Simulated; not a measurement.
# The cost of calculations on CH2LiS

CH2LiS (SMILES [Li][CH]S) has 5 atoms, and is taken here as neutral and with spin multiplicity 2. A run at the CCSD(T)/def2-TZVPP level (120 basis functions) finished in 15 s, on 2 threads of an Arm Neoverse V2. Every run below took under a minute.

Neighbour distances: C–S 1.73 Å, Li–C 1.91 Å, S–H 1.35 Å, C–H 1.09 Å. Single points, computed with an electronic-structure code. Settings: def2-TZVPP (120 functions); unrestricted. Each run used 2 threads of an Arm Neoverse V2.

| Method | Energy (hartree) | Correlation energy (hartree) | Wall time | Notes |
| --- | --- | --- | --- | --- |
| PBE-D4 | −444.73008 | – | 2.2 s |  |
| r²SCAN-D4 | −444.92103 | – | 3.9 s |  |
| B3LYP-D4 | −445.00825 | – | 2.5 s |  |
| PBE0-D4 | −444.76964 | – | 1.9 s |  |
| ωB97M-V | −444.92188 | – | 6.5 s |  |
| CCSD(T) | −444.39369 | −0.41924 | 15 s | 6 frozen orbitals |

No ratio to PBE-D4 is drawn for the higher levels, because of different settings or searches for a lower state.

The CCSD(T) run was launched with `dft run in.yaml --threads 2 --pin off --events-out ev --progress --plain --max-ram 4352MiB`.

Times are wall-clock times, each measured once on a host shared with other jobs, which makes it rough. The program was a development build of December 2026, and later builds may differ in speed. Unless noted, its times include a search for a lower state from other starts. Results belong to these settings; their convergence is not shown here.
